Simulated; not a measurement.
# C6H8B2 at 3 levels of theory: results, times and hardware

C6H8B2 (SMILES BC1=CC=CB1C=C) has 16 atoms, and is taken here as neutral and with spin multiplicity 1. A run at the CCSD(T)/def2-SVP level (152 basis functions) finished in 1.8 min, on 2 threads of an Intel Xeon at 2.5 GHz (Skylake/Cascade Lake). Every run below took under five minutes.

Neighbour distances: C–C 1.36 to 1.49 Å, B–C 1.53 to 1.60 Å, C–H 1.10 to 1.11 Å, B–H 1.22 Å. Single points, run with an electronic-structure code. Hardware for each run: 2 threads of an Intel Xeon at 2.5 GHz (Skylake/Cascade Lake).
- MP2 (def2-TZVPP, 360 functions; 8 frozen orbitals): 55 s; energy −282.39039 hartree, correlation energy −1.12855 hartree
- CCSD(T) (def2-SVP, 152 functions; 8 frozen orbitals): 1.8 min; energy −282.00493 hartree, correlation energy −1.04676 hartree

No cost ratio is given, since the runs differ in settings.

Another geometry was used too. Neighbour distances: C–C 1.33 to 1.47 Å, B–C 1.53 to 1.60 Å, C–H 1.08 to 1.09 Å, B–H 1.17 Å. Single point, run with an electronic-structure code. Settings: def2-SVP (152 functions); no search from other starts. r²SCAN-D4 took 6.9 s on 2 threads of an Intel Xeon at 2.5 GHz (Skylake/Cascade Lake). Result: energy −282.67295 hartree, HOMO–LUMO gap 2.05 eV.

The CCSD(T)/def2-SVP run was launched with `dft run input.yaml --threads 2 --pin off --max-ram 5220MiB --events-out events.jsonl --progress --plain --runs-dir runs`.

Each time is the wall time of a single run on a shared host, where other jobs can slow it. The times of the program are those of a development build of December 2026. Unless noted, its times include a search for a lower state from other starts. The results hold for the settings shown, and need not be converged.
